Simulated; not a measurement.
# How long does CCSD(T) take for BSiH2?

BSiH2 has 4 atoms, and is taken here as neutral and with spin multiplicity 2. A run at the CCSD(T)/def2-TZVPP level (101 basis functions) needed 5.5 s, on 2 threads of an Arm Neoverse V1. Every run below took under ten seconds.

Neighbour distances: B–Si 1.82 Å, Si–H 1.76 Å, B–H 1.31 Å. Single points, computed with an electronic-structure code. Settings: def2-TZVPP (101 functions); unrestricted. Each run used 2 threads of an Arm Neoverse V1.

| Method | Energy (hartree) | Correlation energy (hartree) | Wall time | Notes |
| --- | --- | --- | --- | --- |
| PBE-D4 | −315.22141 | – | 1.1 s |  |
| r²SCAN-D4 | −315.36570 | – | 3.1 s |  |
| B3LYP-D4 | −315.43578 | – | 1.6 s |  |
| PBE0-D4 | −315.25052 | – | 1.4 s |  |
| ωB97M-V | −315.36713 | – | 5.5 s |  |
| CCSD(T) | −314.88647 | −0.24082 | 5.5 s | 6 frozen orbitals |

No ratio to PBE-D4 is drawn for the higher levels, because of different settings or searches for a lower state.

The CCSD(T) run was launched with `dft run in.yaml --threads 2 --pin off --events-out ev --progress --plain --max-ram 4352MiB`.

Times are wall-clock times, each measured once on a host shared with other jobs, which makes it rough. The times of the program are those of a development build of December 2026. Unless noted, its times include a search for a lower state from other starts. Results belong to these settings; their convergence is not shown here.
